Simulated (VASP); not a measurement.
# ZrB2 at 3 levels of theory: results, times and hardware

The system is a periodic cell of composition ZrB2. A run at the r²SCAN level (24 atoms, 9×9×6 k mesh) needed 42 min in VASP, with 1 MPI rank on an Intel Xeon (Emerald Rapids).

Cell: 24 atoms, space group P6/mmm, edges of 6.334, 6.334 and 7.062 Å, angles of 90°, 90° and 120°, 10.22 Å³ per atom. Single points with forces and stress, computed with VASP 6.6.1. Settings: a 9×9×6 k mesh; no spin polarisation.
- LDA (plane waves to 500 eV with PAW (B, Zr_sv)): 16 min with 1 MPI rank on an AMD EPYC (Zen 5); no gap, pressure −7.8 GPa
- PBE (plane waves to 520 eV with PAW (B, Zr_sv); also fields on a grid): 54 min with 1 MPI rank on an Intel Xeon Platinum 8259CL (Cascade Lake); no gap, pressure 1.5 GPa
- r²SCAN (plane waves to 550 eV with PAW (B, Zr_sv)): 42 min with 1 MPI rank on an Intel Xeon (Emerald Rapids); no gap, pressure 1.5 GPa

No ratio to PBE is drawn for r²SCAN, since the runs differ in hardware and settings. The time of r²SCAN includes a first step with PBE, which took 14 min.

Each step of the r²SCAN run was launched with `mpirun -np 1 vasp_std > vasp.out`.

Each time is the wall time of a single run on a shared host, where other jobs can slow it. Results belong to these settings; their convergence is not shown here.
